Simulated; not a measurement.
# How long does HSE06 take for Al8P8?

The system is an interface cell of composition Al8P8. A run at the HSE06 level (16 atoms, 6×6×1 k mesh) finished in 9.9 s, on one NVIDIA H100 GPU and 2 threads of an AMD EPYC 7R13 (Zen 3). Every run below took under five minutes.

Cell: 16 atoms, edges of 3.894, 3.894 and 25.450 Å, angles of 90°, 90° and 120°. Single points, computed with an electronic-structure code. Settings: plane waves to 420 eV with PAW (an earlier set); no spin polarisation. Each run used one NVIDIA H100 GPU and 2 threads of an AMD EPYC 7R13 (Zen 3).
- PBE-D3(BJ) (9×9×2 mesh; also forces): 3.5 s; gap 1.85 eV
- HSE06 (6×6×1 mesh): 9.9 s; gap 2.50 eV

No ratio is drawn from the two times, since the runs differ in settings.

Another structure of this composition, at the start: 16 atoms, edges of 3.867, 3.867 and 25.261 Å, angles of 90°, 90° and 120°. Relaxation of the atoms and part of the cell, run with an electronic-structure code. Settings: plane waves to 500 eV with PAW (an earlier set); an 8×8×2 k mesh; no spin polarisation. r²SCAN+rVV10 took 68 s on 4 threads of an AMD EPYC 7R43 (Zen 3). Result: gap 2.06 eV.

The r²SCAN+rVV10 run was launched with `dft run input.yaml --threads 4 --pin off --max-ram 10240MiB --backend cpu --events-out ev --progress --plain --runs-dir out`.

Each time is the wall time of a single run on a host shared with other jobs, which makes it rough. Other jobs may have used the GPU too. The program was a development build of December 2026, and later builds may differ in speed. Gaps lie between the cell's highest filled and lowest empty level on the k mesh. Results belong to these settings; their convergence is not shown here.
